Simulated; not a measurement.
# The cost of calculations on CH5N2S

CH5N2S (SMILES NC(N)=[SH+]) has 9 atoms, and is taken here with a charge of +1 and with spin multiplicity 1. A run at the MP2/def2-QZVPP level (383 basis functions) took 55 s, on 4 threads of an Intel Xeon at 2.5 GHz (Skylake/Cascade Lake).

Neighbour distances: C–S 1.73 Å, C–N 1.32 Å, S–H 1.34 Å, N–H 1.01 Å. Single points, run with an electronic-structure code. Each run used 4 threads of an Intel Xeon at 2.5 GHz (Skylake/Cascade Lake).

| Method | Basis | Energy (hartree) | Correlation energy (hartree) | Wall time | Notes |
| --- | --- | --- | --- | --- | --- |
| LDA | def2-TZVPP | −546.02350 | – | 6.7 s |  |
| PBE-D4 | def2-TZVPP | −548.31135 | – | 8.2 s |  |
| r²SCAN-D4 | def2-TZVPP | −548.54659 | – | 11 s |  |
| B3LYP-D4 | def2-TZVPP | −548.68408 | – | 8.8 s |  |
| PBE0-D4 | def2-SVP (85 functions) | −548.04054 | – | 4.3 s |  |
| ωB97M-V | def2-TZVPP | −548.57221 | – | 18 s |  |
| B2PLYP | def2-TZVPP | −548.40564 | – | 20 s | 8 frozen orbitals |
| MP2 | def2-QZVPP (383 functions) | −547.88577 | −0.79245 | 55 s | 8 frozen orbitals |
| CCSD(T) | def2-TZVPP | −547.88087 | −0.80542 | 98 s | 8 frozen orbitals |

No ratio to PBE-D4/def2-TZVPP is drawn for the higher levels, because of different settings or possibly different loads on the hosts.

The MP2/def2-QZVPP run was launched with `dft run input.yaml --threads 4 --pin off --max-ram 10240MiB --backend cpu --events-out ev --progress --plain --runs-dir out`.

Times are wall-clock times, each measured once on a shared host, where other jobs can slow it. The program was a development build of December 2026, and later builds may differ in speed. Unless noted, its times include a search for a lower state from other starts. Results belong to these settings; their convergence is not shown here.
